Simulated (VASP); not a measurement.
# Na7YF8: results and run times by method

The system is a supercell of composition Na7YF8 with a charge of +2 per cell. A run at the PBE0 level (16 atoms, 2×2×1 k mesh) took 24 min in VASP, with 1 MPI rank on an AMD EPYC 7R43 (Zen 3).

Cell: 16 atoms, edges of 9.260, 4.630 and 4.630 Å, angles of 90°, 12.41 Å³ per atom. Single points with forces, stress and fields on a grid, run with VASP 6.6.1. Settings: plane waves to 520 eV with PAW (F, Na_pv, Y_sv).

| Method | k mesh | Largest force (eV/Å) | Wall time | Hardware | Notes |
| --- | --- | --- | --- | --- | --- |
| PBEsol | 2×2×2 shifted | 3.214 | 3.9 min | 1 MPI rank, Intel Xeon Platinum 8259CL (Cascade Lake) | spin-polarised; also populations |
| PBE0 | 2×2×1 | 3.517 | 24 min | 1 MPI rank, AMD EPYC 7R43 (Zen 3) | PRECFOCK = Fast; no spin polarisation |

No cost ratio is given, since the runs differ in hardware and settings. The forces show that the atoms are well away from equilibrium. The time of PBE0 includes a first step with PBE, which took 1.9 min. A busy host probably lengthened the run of PBE0.

Each step of the PBE0 run was launched with `mpirun -np 1 vasp_std > vasp.out`.

Times are wall-clock times, each measured once on a host shared with other jobs, which makes it rough. The 2×2×1 mesh is coarse, and a denser one would cost more. The results hold for the settings shown, and need not be converged.
